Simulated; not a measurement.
# Ga64As64H at 3 levels of theory: results, times and hardware

The system is a supercell of composition Ga64As64H with a charge of +1 per cell. A run at the HSE06 level (129 atoms, 1×1×1 k mesh) took 89 s, on one NVIDIA H100 GPU and 4 threads of an AMD EPYC 7R13 (Zen 3), building on an earlier run. Every run below took under five minutes.

Cell: 129 atoms, edges of 16.023 Å, angles of 60°, 22.55 Å³ per atom. Single points with forces, run with an electronic-structure code. Settings: no spin polarisation. Hardware for each run: one NVIDIA H100 GPU and 4 threads of an AMD EPYC 7R13 (Zen 3).

| Method | Basis | k mesh | Gap (eV) | Largest force (eV/Å) | Wall time | Notes |
| --- | --- | --- | --- | --- | --- | --- |
| PBE | PAW (an earlier set), 420 eV | 2×2×2 shifted | 0.89 | 0.296 | 71 s | started from an earlier run; also populations and analysis of states |
| r²SCAN | PAW (an earlier set), 500 eV | 2×2×2 shifted | 1.13 | 0.277 | 30 s |  |
| HSE06 | PAW (an earlier set), 420 eV | 1×1×1 | 1.35 | 0.594 | 89 s | started from an earlier run; also populations and analysis of states |

No ratio to PBE is drawn for r²SCAN or HSE06, since the runs differ in settings.

Times are wall-clock times, each measured once on a shared host, where other jobs can slow it. Other jobs may have used the GPU too. The program was a development build of December 2026, and later builds may differ in speed. Gaps lie between the cell's highest filled and lowest empty level on the k mesh. The results hold for the settings shown, and need not be converged.
